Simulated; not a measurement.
# The cost of calculations on AcTe

The system is a crystal of composition AcTe. A run at the r²SCAN level (2 atoms, 8×8×8 k mesh) finished in 15 s, on 2 threads of an Arm Neoverse V1. Every run below took under a minute.

Cell: 2 atoms, space group F-43m, edges of 5.285 Å, angles of 60°, 52.20 Å³ per atom. Single points with forces, stress and populations, computed with an electronic-structure code. Settings: plane waves to 600 eV with PAW; an 8×8×8 k mesh; no spin polarisation. Hardware for each run: 2 threads of an Arm Neoverse V1.

| Method | Gap (eV) | Pressure (GPa) | Wall time | Notes |
| --- | --- | --- | --- | --- |
| LDA | none | −2.1 | 8.1 s |  |
| PBEsol | none | −1.3 | 8.3 s |  |
| r²SCAN | none | 0.0 | 15 s | also fields on a grid |

No ratio to LDA is drawn for r²SCAN, since the runs differ in settings.

The r²SCAN run was launched with `dft run input.yaml --threads 2 --pin off --max-ram 3072MiB --backend cpu --events-out ev --progress --plain --runs-dir out`.

Times are wall-clock times, each measured once on a host shared with other jobs, which makes it rough. The program was a development build of December 2026, and later builds may differ in speed. The results hold for the settings shown, and need not be converged.
